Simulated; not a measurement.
The cost of calculations on C5H4F4

C5H4F4 (SMILES FC=C1CC1C(F)(F)F) has 13 atoms, and is taken here as neutral and with spin multiplicity 1. A run at the r²SCAN-D4/def2-SVP level (146 basis functions) finished in 1.6 s, on 4 threads of an Arm Neoverse V2.

Neighbour distances: C–F 1.34 Å, C–C 1.31 to 1.52 Å, C–H 1.08 Å. Single points, run with an electronic-structure code. Hardware for each run: 4 threads of an Arm Neoverse V2.

Method     Basis                     Energy (hartree)  Wall time  Notes
r²SCAN-D4  def2-SVP (146 functions)  −591.52508        1.6 s      no search from other starts
HF         STO-3G (49 functions)     −581.42686        0.16 s

No cost ratio is given, since the runs differ in settings.

The r²SCAN-D4/def2-SVP run was launched with:
    dft run input.yaml --threads 4 --pin off --max-ram 7830MiB --events-out events.jsonl --progress --plain --runs-dir runs

Times are wall-clock times, each measured once on a host shared with other jobs, which makes it rough. The program was a development build of December 2026, and later builds may differ in speed. Unless noted, its times include a search for a lower state from other starts. Results belong to these settings; their convergence is not shown here.
